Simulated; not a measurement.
# Timings for C2H4BNa: HF and r²SCAN

C2H4BNa has 8 atoms, and is taken here as neutral and with spin multiplicity 1. A run at the r²SCAN-D4/def2-SVP level (77 basis functions) finished in 2.7 s, on 1 thread of an Arm Neoverse V1.

Neighbour distances include: Na–C 2.42 Å, Na–B 2.26 Å, C–C 1.20 Å, B–C 1.58 Å. Single points, run with an electronic-structure code. Each run used 1 thread of an Arm Neoverse V1.

| Method | Basis | Energy (hartree) | Wall time | Notes |
| --- | --- | --- | --- | --- |
| r²SCAN-D4 | def2-SVP (77 functions) | −265.47534 | 2.7 s | no search from other starts |
| HF | STO-3G (28 functions) | −261.31256 | 0.17 s |  |

No cost ratio is given, since the runs differ in settings.

The r²SCAN-D4/def2-SVP run was launched with `dft run input.yaml --threads 1 --pin off --max-ram 2610MiB --events-out events.jsonl --progress --plain --runs-dir runs`.

Times are wall-clock times, each measured once on a host shared with other jobs, which makes it rough. The program was a development build of December 2026, and later builds may differ in speed. Unless noted, its times include a search for a lower state from other starts. The results hold for the settings shown, and need not be converged.
